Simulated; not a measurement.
# What r²SCAN and B2GP-PLYP cost for VHSOF2

VHSOF2 (SMILES [OH][V]([F])([F])=[S]) has 6 atoms, and is taken here as neutral and with spin multiplicity 3, which need not be its ground state. A run at the B2GP-PLYP/pcseg-2 level (194 basis functions) took 2.3 min, on 4 threads of an Arm Neoverse V1. Every run below took under five minutes.

Neighbour distances: V–S 1.99 Å, V–F 1.72 Å, V–O 1.73 Å, O–H 0.96 Å. Single points, run with an electronic-structure code. Hardware for each run: 4 threads of an Arm Neoverse V1.
- r²SCAN+rVV10 (def2-TZVPD, 223 functions; restricted open-shell; also forces): 3.3 min; energy −1617.69973 hartree, dipole 2.62 D
- B2GP-PLYP (pcseg-2, 194 functions; 13 frozen orbitals; unrestricted): 2.3 min; energy −1617.33539 hartree

No cost ratio is given, since the runs differ in settings.

Another geometry was used too. Neighbour distances: V–S 2.03 Å, V–F 1.45 to 1.78 Å, V–O 1.80 Å, O–H 1.07 Å. The geometry need not be a minimum. Single point with forces, run with an electronic-structure code. Settings: STO-3G (43 functions); restricted open-shell. HSE06-D3(BJ)-ATM took 2.9 s on 4 threads of an Arm Neoverse V1. Result: energy −1599.08786 hartree, dipole 1.64 D.

The B2GP-PLYP/pcseg-2 run was launched with `dft run in.yaml --threads 4 --pin off --events-out ev --progress --plain --max-ram 10444MiB`.

Times are wall-clock times, each measured once on a shared host, where other jobs can slow it. The program was a development build of December 2026, and later builds may differ in speed. Unless noted, its times include a search for a lower state from other starts. The results hold for the settings shown, and need not be converged.
